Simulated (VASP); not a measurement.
# The cost of calculations on ZrTiS2

The system is a crystal of composition ZrTiS2. A run at the r²SCAN level (4 atoms, 18×18×6 k mesh) took 17 min in VASP, with 1 MPI rank on an Intel Xeon.

Cell: 4 atoms, space group P-6m2, edges of 3.355, 3.355 and 8.044 Å, angles of 90°, 90° and 120°, 19.61 Å³ per atom. Single points with forces and stress, computed with VASP 6.6.1. Settings: an 18×18×6 k mesh; no spin polarisation.
- PBE (plane waves to 500 eV with PAW (S, Ti_sv, Zr_sv)): 3.2 min with 1 MPI rank on an AMD EPYC (Zen 5); no gap, pressure 0.0 GPa, largest force 0.007 eV/Å
- r²SCAN (plane waves to 550 eV with PAW (S, Ti_sv, Zr_sv); also fields on a grid): 17 min with 1 MPI rank on an Intel Xeon; no gap, pressure 0.1 GPa, largest force 0.098 eV/Å

No cost ratio is given, since the runs differ in hardware and settings. The time of r²SCAN includes a first step with PBE, which took 4.1 min.

Each step of the r²SCAN run was launched with `mpirun -np 1 vasp_std > vasp.out`.

Times are wall-clock times, each measured once on a host shared with other jobs, which makes it rough. Results belong to these settings; their convergence is not shown here.
